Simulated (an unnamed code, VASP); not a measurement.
# The cost of calculations on SnTe

The system is a periodic cell of composition SnTe. A relaxation of cell and atoms at the r²SCAN+rVV10 level (6 atoms, 6×6×2 k mesh) finished in 32 min in VASP, with 1 MPI rank on an Intel Xeon.

Starting cell: 6 atoms, edges of 4.436, 4.436 and 10.945 Å, angles of 90°, 90° and 120°, 31.09 Å³ per atom. Relaxation of cell and atoms, run with VASP 6.6.1. Settings: plane waves to 550 eV with PAW (Sn_d, Te); a 6×6×2 k mesh; no spin polarisation. r²SCAN+rVV10 took 32 min with 1 MPI rank on an Intel Xeon. Result: relaxed volume 31.90 Å³/atom, no gap.

The time of r²SCAN+rVV10 includes a first relaxation with PBE, which took 6.8 min.

Starting cell: 6 atoms, space group P1, edges of 4.383, 4.362 and 10.876 Å, angles of 89.8°, 90.3° and 118.7°, 30.41 Å³ per atom. Relaxation of cell and atoms, run with the unnamed code. Settings: plane waves to 420 eV with PAW; a 6×6×2 k mesh; no spin polarisation; PBEsol. Result: relaxed volume 31.23 Å³/atom, gap 0.12 eV.

Each step of the r²SCAN+rVV10 run was launched with `mpirun -np 1 vasp_std > vasp.out`.

Times are wall-clock times, each measured once on a shared host, where other jobs can slow it. The unnamed code was a development build of December 2026. Gaps are read on the k mesh, which can miss the band edges. Results belong to these settings; their convergence is not shown here.
